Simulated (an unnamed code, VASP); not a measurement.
# Timings for KPb3: r²SCAN

The system is a crystal of composition KPb3. A relaxation of cell and atoms at the r²SCAN level (4 atoms, 4×4×4 k mesh) finished in 6.9 s in the unnamed code, on 2 threads of an Intel Xeon Platinum 8581C (Emerald Rapids).

Starting cell: 4 atoms, space group Pm-3m, edges of 5.062 Å, angles of 90°, 32.43 Å³ per atom. Relaxation of cell and atoms, run with the unnamed code. Settings: plane waves to 500 eV with PAW; a 4×4×4 k mesh; no spin polarisation. r²SCAN took 6.9 s on 2 threads of an Intel Xeon Platinum 8581C (Emerald Rapids). Result: relaxed volume 32.03 Å³/atom, no gap.

Another cell: 4 atoms, space group Pm-3m, edges of 5.101 Å, angles of 90°, 33.19 Å³ per atom. Single point, run with VASP 6.6.1. Settings: plane waves to 500 eV with PAW (K_sv, Pb_d); a 4×4×4 k mesh; no spin polarisation; LDA. Result: no gap, pressure −3.3 GPa.

A busy host probably lengthened the run of LDA.

The r²SCAN run was launched with `dft run input.yaml --threads 2 --pin off --max-ram 5120MiB --backend cpu --events-out ev --progress --plain --runs-dir out`.

Each time is the wall time of a single run on a host shared with other jobs, which makes it rough. The times of the unnamed code are those of a development build of December 2026. Results belong to these settings; their convergence is not shown here.
